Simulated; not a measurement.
# What HF and r²SCAN cost for GaBH2OF

GaBH2OF (SMILES [OH][Ga+][BH]F) has 6 atoms, and is taken here with a charge of +1 and with spin multiplicity 1. A run at the r²SCAN-D4/def2-SVP level (84 basis functions) finished in 3.6 s, on 1 thread of an Intel Xeon Platinum 8259CL (Cascade Lake). Every run below took under ten seconds.

Neighbour distances include: Ga–O 1.66 Å, Ga–B 2.21 Å, B–F 1.25 Å, O–H 0.96 Å. Single points, run with an electronic-structure code. Each one ran with 1 thread of an Intel Xeon Platinum 8259CL (Cascade Lake).
- r²SCAN-D4 (def2-SVP, 84 functions; no search from other starts): 3.6 s; energy −2125.23586 hartree, HOMO–LUMO gap 5.14 eV
- HF (STO-3G, 35 functions): 0.55 s; energy −2098.18444 hartree

No cost ratio is given, since the runs differ in settings.

The r²SCAN-D4/def2-SVP run was launched with `dft run input.yaml --threads 1 --pin off --max-ram 2610MiB --events-out events.jsonl --progress --plain --runs-dir runs`.

Times are wall-clock times, each measured once on a host shared with other jobs, which makes it rough. The program was a development build of December 2026, and later builds may differ in speed. Unless noted, its times include a search for a lower state from other starts. Results belong to these settings; their convergence is not shown here.
